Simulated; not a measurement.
# Timings for Rb2MgF4: PBE, HSE06 and more

The system is a crystal of composition Rb2MgF4. A run at the HSE06 level (7 atoms, 6×6×6 k mesh) needed 3.3 min, on 4 threads of an Arm Neoverse V2.

Cell: 7 atoms, space group I4/mmm, edges of 7.466 Å, angles of 148.5°, 148.5° and 45.1°, 16.17 Å³ per atom. Single points with forces, stress and bands on a path, computed with an electronic-structure code. Settings: no spin polarisation. Each one ran with 4 threads of an Arm Neoverse V2.
- PBE (plane waves to 420 eV with PAW; 8×8×8 mesh): 5.3 s; gap 6.53 eV, pressure 2.9 GPa, largest force 0.185 eV/Å
- r²SCAN (plane waves to 500 eV with PAW; 8×8×8 mesh): 8.5 s; gap 7.31 eV, pressure 0.0 GPa, largest force 0.003 eV/Å
- HSE06 (plane waves to 420 eV with PAW; 6×6×6 mesh): 3.3 min; gap 8.61 eV, pressure 1.1 GPa, largest force 0.017 eV/Å
- PBE0 (plane waves to 420 eV with PAW; 6×6×6 mesh): 2.8 min; gap 9.37 eV, pressure 1.0 GPa, largest force 0.018 eV/Å

No ratio to PBE is drawn for r²SCAN, HSE06 or PBE0, since the runs differ in settings.

Starting cell: 7 atoms, space group I4/mmm, edges of 7.442 Å, angles of 148.4°, 148.4° and 45.3°, 16.13 Å³ per atom. Relaxation of cell and atoms, computed with an electronic-structure code. Further output: fields on a grid. Settings: plane waves to 500 eV with PAW; an 8×8×8 k mesh; no spin polarisation. r²SCAN+rVV10 took 31 s on 4 threads of an AMD EPYC 9R45 (Zen 5). Result: relaxed volume 15.85 Å³/atom, gap 7.32 eV.

The HSE06 run was launched with `dft run input.yaml --threads 4 --pin off --max-ram 5529MiB --backend cpu --events-out ev --progress --plain --runs-dir out`.

Times are wall-clock times, each measured once on a host shared with other jobs, which makes it rough. The times of the program are those of a development build of December 2026. Gaps are read on the k mesh, which can miss the band edges. Results belong to these settings; their convergence is not shown here.
